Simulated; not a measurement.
# Se4 at 4 levels of theory: results, times and hardware

Se4 has 4 atoms, and is taken here with a charge of +3 and with spin multiplicity 2. A run at the CCSD(T)/def2-SVP level (128 basis functions) needed 3.0 min, on 2 threads of an Intel Xeon Platinum 8259CL (Cascade Lake), building on an earlier run. Every run below took under five minutes.

Neighbour distances: Se–Se 2.33 Å. Single points, computed with an electronic-structure code. Settings: unrestricted; no search from other starts; started from an earlier run. Each one ran with 2 threads of an Intel Xeon Platinum 8259CL (Cascade Lake).
- PBE-D4 (def2-TZVP, 192 functions): 31 s; energy −9603.34393 hartree
- r²SCAN-D4 (def2-TZVP, 192 functions): 26 s; energy −9604.69999 hartree
- PBE0-D4 (def2-TZVP, 192 functions): 30 s; energy −9603.61228 hartree
- CCSD(T) (def2-SVP, 128 functions; 36 frozen orbitals): 3.0 min; energy −9597.64511 hartree, correlation energy −0.92702 hartree

No ratio to PBE-D4/def2-TZVP is drawn for r²SCAN-D4/def2-TZVP, PBE0-D4/def2-TZVP or CCSD(T)/def2-SVP, because of different settings or a start from an earlier run. ⟨S²⟩ of the unrestricted determinant reaches 1.52, against 0.75 for a pure spin state. The T1 diagnostic reaches 0.047, so coupled cluster is less dependable here than usual.

The CCSD(T)/def2-SVP run was launched with `dft run in.yaml --threads 2 --pin off --events-out ev --progress --plain --max-ram 4352MiB`.

Times are wall-clock times, each measured once on a host shared with other jobs, which makes it rough. The program was a development build of December 2026, and later builds may differ in speed. Results belong to these settings; their convergence is not shown here.
